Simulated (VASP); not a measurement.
# DyZn: results and run times by method

The system is a periodic cell of composition DyZn. A run at the r²SCAN level (2 atoms, 9×9×9 k mesh) finished in 32 min in VASP, with 1 MPI rank on an AMD EPYC (Zen 5).

Cell: 2 atoms, edges of 3.568, 3.568 and 3.545 Å, angles of 90°, 22.57 Å³ per atom. Single points with forces, stress and populations, computed with VASP 6.6.1. Settings: spin-polarised.
- PBE (plane waves to 520 eV with PAW (Dy, Zn); 8×8×8 mesh): 5.7 min with 1 MPI rank on an Intel Xeon 6975P-C (Granite Rapids); no gap, pressure 2.6 GPa, net moment 4.61 μB
- PBEsol (plane waves to 600 eV with PAW (Dy, Zn); 12×12×12 mesh; also fields on a grid): 17 min with 1 MPI rank on an AMD EPYC (Zen 5); no gap, pressure −1.0 GPa, net moment 4.84 μB
- r²SCAN (plane waves to 800 eV with PAW (Dy, Zn); 9×9×9 mesh): 32 min with 1 MPI rank on an AMD EPYC (Zen 5); no gap, pressure 1.7 GPa, net moment 4.87 μB

No ratio to PBE is drawn for r²SCAN, since the runs differ in hardware and settings. The time of r²SCAN includes a first step with PBE, which took 13 min.

Each step of the r²SCAN run was launched with `mpirun -np 1 vasp_std > vasp.out`.

Each time is the wall time of a single run on a shared host, where other jobs can slow it. Some runs may not have reached the lowest state. The results hold for the settings shown, and need not be converged.
